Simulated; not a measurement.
Si3H7F: results and run times by method

Si3H7F has 11 atoms, and is taken here as neutral and with spin multiplicity 1. A run at the CCSD(T)/def2-TZVPP level (255 basis functions) finished in 92 s, on 4 threads of an Arm Neoverse V2. Every run below took under five minutes.

Neighbour distances: Si–Si 2.33 to 2.55 Å, Si–F 1.81 to 1.88 Å, Si–H 1.48 to 1.50 Å. The geometry comes from a search for a transition state. Single points, run with an electronic-structure code. Hardware for each run: 4 threads of an Arm Neoverse V2.

Method     Basis                       Energy (hartree)  Correlation energy (hartree)  HOMO–LUMO gap (eV)  Wall time  Notes
BLYP-D4    def2-TZVPP (255 functions)  −972.55962        –                             –                   1.9 s
PBE-D4     def2-TZVPP (255 functions)  −972.02052        –                             –                   1.8 s
B97M-V     def2-TZVPP (255 functions)  −972.31154        –                             –                   8.5 s
r²SCAN-D4  def2-TZVPP (255 functions)  −972.44506        –                             –                   3.8 s
HF         STO-3G (39 functions)       −958.84627        –                             –                   0.10 s
B3LYP-D4   def2-TZVPP (255 functions)  −972.65388        –                             –                   2.5 s
PBE0-D4    def2-TZVPP (255 functions)  −972.10640        –                             4.38                2.8 s
ωB97M-V    def2-TZVPP (255 functions)  −972.45802        –                             –                   8.0 s
B2PLYP     def2-TZVPP (255 functions)  −972.14142        –                             –                   4.8 s      16 frozen orbitals
MP2        def2-QZVPP (477 functions)  −971.06867        −0.69368                      –                   20 s       16 frozen orbitals
RPA@PBE    def2-TZVPP (255 functions)  −971.43265        −1.16031                      –                   4.5 s      16 frozen orbitals
CCSD(T)    def2-TZVPP (255 functions)  −971.06913        −0.72640                      –                   92 s       16 frozen orbitals

With matching settings and hardware, B2PLYP/def2-TZVPP took about 2.7 times as long as PBE-D4/def2-TZVPP, RPA@PBE/def2-TZVPP about 2.6 times and CCSD(T)/def2-TZVPP about 53 times. No ratio to PBE-D4/def2-TZVPP is drawn for MP2/def2-QZVPP, since the runs differ in settings.

The CCSD(T)/def2-TZVPP run was launched with:
    dft run in.yaml --threads 4 --pin off --events-out ev --progress --plain --max-ram 9574MiB

Each time is the wall time of a single run on a host shared with other jobs, which makes it rough. The program was a development build of December 2026, and later builds may differ in speed. Unless noted, its times include a search for a lower state from other starts. Results belong to these settings; their convergence is not shown here.
